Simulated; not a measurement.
# C3HCa: results and run times by method

C3HCa (SMILES [CH]1[C]2[Ca][C]12) has 5 atoms, and is taken here as neutral and with spin multiplicity 2. A run at the CCSD(T)/def2-SVP level (71 basis functions) needed 24 s, on 1 thread of an Intel Xeon at 2.5 GHz (Skylake/Cascade Lake).

Neighbour distances: Ca–C 2.39 Å, C–C 1.36 to 1.49 Å, C–H 1.08 Å. Single points, run with an electronic-structure code. Settings: unrestricted. Each one ran with 1 thread of an Intel Xeon at 2.5 GHz (Skylake/Cascade Lake).

| Method | Basis | Energy (hartree) | Correlation energy (hartree) | Dipole (D) | Wall time | Notes |
| --- | --- | --- | --- | --- | --- | --- |
| PBE0 | def2-TZVPD (156 functions) | −792.07391 | – | 0.27 | 21 s | also forces |
| MP2 | def2-TZVPP (143 functions) | −791.48711 | −0.62186 | – | 13 s | 8 frozen orbitals |
| CCSD(T) | def2-SVP (71 functions) | −791.15939 | −0.51351 | – | 24 s | 8 frozen orbitals |

No ratio to PBE0/def2-TZVPD is drawn for MP2/def2-TZVPP or CCSD(T)/def2-SVP, since the runs differ in settings.

Another geometry was used too. Neighbour distances: Ca–C 2.35 to 2.36 Å, C–C 1.38 to 1.48 Å, C–H 1.07 Å. Single point, run with an electronic-structure code. Settings: def2-SVP (71 functions); unrestricted; no search from other starts. r²SCAN-D4 took 19 s on 1 thread of an Intel Xeon at 2.5 GHz (Skylake/Cascade Lake). Result: energy −792.06366 hartree.

A busy host probably lengthened the run of r²SCAN-D4.

The CCSD(T)/def2-SVP run was launched with `dft run input.yaml --threads 1 --pin off --max-ram 2610MiB --events-out events.jsonl --progress --plain --runs-dir runs`.

Each time is the wall time of a single run on a host shared with other jobs, which makes it rough. The times of the program are those of a development build of December 2026. Unless noted, its times include a search for a lower state from other starts. The results hold for the settings shown, and need not be converged.
